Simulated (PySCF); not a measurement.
# The cost of calculations on Si7H12S4O2Cl2F2

Si7H12S4O2Cl2F2 (SMILES F[Si](F)(S[SiH2]O[SiH3])S[SiH](O[SiH3])S[SiH](Cl)S[SiH2]Cl) has 29 atoms, and is taken here as neutral and with spin multiplicity 1. An NMR calculation at the CAM-B3LYP/6-31G* level (314 basis functions) took 5.0 min in PySCF, on 1 thread of an Intel Xeon Platinum 8375C (Ice Lake). Every run below took under ten minutes.

Neighbour distances include: Si–Cl 2.00 Å, Si–S 2.09 to 2.17 Å, Si–F 1.60 Å, Si–O 1.59 to 1.65 Å. NMR calculation, run with PySCF 2.14.0 (with in-house routines). Settings: 6-31G* (314 functions); density fitting. CAM-B3LYP took 5.0 min on 1 thread of an Intel Xeon Platinum 8375C (Ice Lake). Result: mean H shielding 26.82 ppm, HOMO–LUMO gap 9.41 eV.

Another geometry was used too. Neighbour distances include: Si–Cl 1.99 to 2.00 Å, Si–S 2.09 to 2.18 Å, Si–F 1.60 Å, Si–O 1.59 to 1.64 Å. Single point, computed with PySCF 2.14.0 (with in-house routines). Settings: 6-31G* (314 functions); density fitting. r²SCAN took 2.8 min on 1 thread of an Intel Xeon Platinum 8375C (Ice Lake). Result: energy −4896.81969 hartree, HOMO–LUMO gap 5.30 eV, dipole 4.66 D.

Each time is the wall time of a single run on a host shared with other jobs, which makes it rough. The results hold for the settings shown, and need not be converged.
